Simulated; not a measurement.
# Timings for C5H4BrFS: r²SCAN, CCSD(T) and more

C5H4BrFS (SMILES FCc1ccsc1Br) has 12 atoms, and is taken here as neutral and with spin multiplicity 1. A run at the CCSD(T)/def2-SVP level (154 basis functions) took 47 s, on 4 threads of an Arm Neoverse V2. Every run below took under a minute.

Neighbour distances include: C–Br 1.87 Å, C–S 1.72 to 1.73 Å, C–F 1.38 Å, C–C 1.37 to 1.50 Å. Single points, computed with an electronic-structure code. Each one ran with 4 threads of an Arm Neoverse V2.

| Method | Basis | Energy (hartree) | Correlation energy (hartree) | Wall time | Notes |
| --- | --- | --- | --- | --- | --- |
| MP2 | def2-TZVPP (332 functions) | −3262.64366 | −1.49843 | 11 s | 20 frozen orbitals |
| CCSD(T) | def2-SVP (154 functions) | −3261.63840 | −1.28745 | 47 s | 20 frozen orbitals |

No ratio is drawn from the two times, since the runs differ in settings.

Another geometry was used too. Neighbour distances include: C–Br 1.88 Å, C–S 1.72 to 1.73 Å, C–F 1.37 Å, C–C 1.36 to 1.50 Å. Single point, run with an electronic-structure code. Settings: def2-SVP (154 functions); no search from other starts. r²SCAN-D4 took 2.1 s on 4 threads of an Arm Neoverse V2. Result: energy −3264.26555 hartree.

The CCSD(T)/def2-SVP run was launched with `dft run input.yaml --threads 4 --pin off --max-ram 7830MiB --events-out events.jsonl --progress --plain --runs-dir runs`.

Times are wall-clock times, each measured once on a host shared with other jobs, which makes it rough. The program was a development build of December 2026, and later builds may differ in speed. Unless noted, its times include a search for a lower state from other starts. The results hold for the settings shown, and need not be converged.
